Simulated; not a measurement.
TaOF3 at 2 levels of theory: results, times and hardware

TaOF3 has 5 atoms, and is taken here with a charge of −1 and with spin multiplicity 2. A run at the PBE0/def2-TZVPD level (203 basis functions) took 7.5 s, on 2 threads of an Arm Neoverse V2. Every run below took under a minute.

Neighbour distances: Ta–F 1.87 Å, Ta–O 1.71 Å. Single point, computed with an electronic-structure code. Settings: def2-TZVPD (203 functions); unrestricted; no search from other starts; core potential. PBE0 took 7.5 s on 2 threads of an Arm Neoverse V2. Result: energy −431.85023 hartree.

Neighbour distances: Ta–F 1.87 Å, Ta–O 1.71 Å. Single point, run with an electronic-structure code. Settings: def2-mTZVP (117 functions); unrestricted; core potential. B3LYP-D3(BJ) took 14 s on 4 threads of an Intel Xeon Platinum 8259CL (Cascade Lake). Result: energy −432.20817 hartree.

The PBE0/def2-TZVPD run was launched with:
    dft run input.yaml --threads 2 --pin off --max-ram 5220MiB --events-out events.jsonl --progress --plain --runs-dir runs

Each time is the wall time of a single run on a shared host, where other jobs can slow it. The program was a development build of December 2026, and later builds may differ in speed. Unless noted, its times include a search for a lower state from other starts. The results hold for the settings shown, and need not be converged.
